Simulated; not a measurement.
# Timings for C10H20: r²SCAN and BHLYP

C10H20 (SMILES CC(C)(C)C=CC(C)(C)C) has 30 atoms, and is taken here as neutral and with spin multiplicity 3, which need not be its ground state. A run at the BHLYP-D4/ANO-RCC-VTZP level (580 basis functions) finished in 15 s, on one NVIDIA H100 GPU and 4 threads of an AMD EPYC 7R13 (Zen 3).

Neighbour distances: C–C 1.33 to 1.53 Å, C–H 1.09 Å. Single point with forces, run with an electronic-structure code. Settings: aug-cc-pVTZ (920 functions); unrestricted. r²SCAN-D4 took 17 s on one NVIDIA H100 GPU and 4 threads of an AMD EPYC 7R13 (Zen 3). Result: energy −392.84268 hartree.

Another geometry was used too. Neighbour distances: C–C 1.22 to 1.41 Å, C–H 1.00 to 1.01 Å. The geometry need not be a minimum. Single point, computed with an electronic-structure code. Settings: ANO-RCC-VTZP (580 functions); unrestricted. BHLYP-D4 took 15 s on one NVIDIA H100 GPU and 4 threads of an AMD EPYC 7R13 (Zen 3). Result: energy −392.78326 hartree.

The BHLYP-D4/ANO-RCC-VTZP run was launched with `dft run in.yaml --threads 4 --pin off --events-out ev --progress --plain --max-ram 46080MiB --backend cuda --devices 0, --max-vram 37GiB`.

Each time is the wall time of a single run on a shared host, where other jobs can slow it. Other jobs may have used the GPU too. The program was a development build of December 2026, and later builds may differ in speed. Unless noted, its times include a search for a lower state from other starts. Results belong to these settings; their convergence is not shown here.
